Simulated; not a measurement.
What HF and r²SCAN cost for CH5BSb

CH5BSb has 8 atoms, and is taken here with a charge of +1 and with spin multiplicity 1. A run at the r²SCAN-D4/def2-SVP level (79 basis functions) needed 3.6 s, on 1 thread of an Intel Xeon at 2.5 GHz (Skylake/Cascade Lake).

Neighbour distances: C–Sb 1.98 Å, C–H 1.09 Å, B–H 1.17 Å. No bond of normal length joins CH2Sb and BH3, which come within 2.98 Å. Single points, computed with an electronic-structure code. Each run used 1 thread of an Intel Xeon at 2.5 GHz (Skylake/Cascade Lake).

Method     Basis                    Energy (hartree)  Wall time  Notes
r²SCAN-D4  def2-SVP (79 functions)  −305.77905        3.6 s      no search from other starts; core potential
HF         STO-3G (42 functions)    −6315.71274       1.6 s

No ratio is drawn from the two times, since the runs differ in settings.

The r²SCAN-D4/def2-SVP run was launched with:
    dft run input.yaml --threads 1 --pin off --max-ram 2610MiB --events-out events.jsonl --progress --plain --runs-dir runs

Times are wall-clock times, each measured once on a shared host, where other jobs can slow it. The times of the program are those of a development build of December 2026. Unless noted, its times include a search for a lower state from other starts. Results belong to these settings; their convergence is not shown here.
